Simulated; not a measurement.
# The cost of calculations on C2H3OSi

C2H3OSi has 7 atoms, and is taken here with a charge of −1 and with spin multiplicity 1. A run at the CCSD(T)/def2-TZVPPD level (213 basis functions) took 45 s, on 2 threads of an Arm Neoverse V2. Every run below took under a minute.

Neighbour distances: Si–O 1.87 Å, Si–C 1.93 Å, C–O 1.35 to 1.48 Å, C–H 1.10 to 1.12 Å. Single points, run with an electronic-structure code. Settings: def2-TZVPPD (213 functions). Each one ran with 2 threads of an Arm Neoverse V2.
- PBE-D4: 8.0 s; energy −442.29248 hartree
- r²SCAN-D4: 9.0 s; energy −442.49117 hartree
- B3LYP-D4: 3.6 s; energy −442.63631 hartree
- PBE0-D4: 3.1 s; energy −442.30257 hartree, HOMO–LUMO gap 2.05 eV
- ωB97M-V: 11 s; energy −442.51560 hartree
- CCSD(T) (8 frozen orbitals): 45 s; energy −441.86281 hartree, correlation energy −0.77383 hartree

With matching settings and hardware, r²SCAN-D4 took about 1.1 times as long as PBE-D4, ωB97M-V about 1.3 times and CCSD(T) about 5.6 times. The highest filled level lies above zero in at least one run, where the extra charge is then held only by the finite basis. The T1 diagnostic reaches 0.091, so coupled cluster is less dependable here than usual.

The CCSD(T) run was launched with `dft run in.yaml --threads 2 --pin off --events-out ev --progress --plain --max-ram 4352MiB`.

Each time is the wall time of a single run on a shared host, where other jobs can slow it. The times of the program are those of a development build of December 2026. Unless noted, its times include a search for a lower state from other starts. The results hold for the settings shown, and need not be converged.
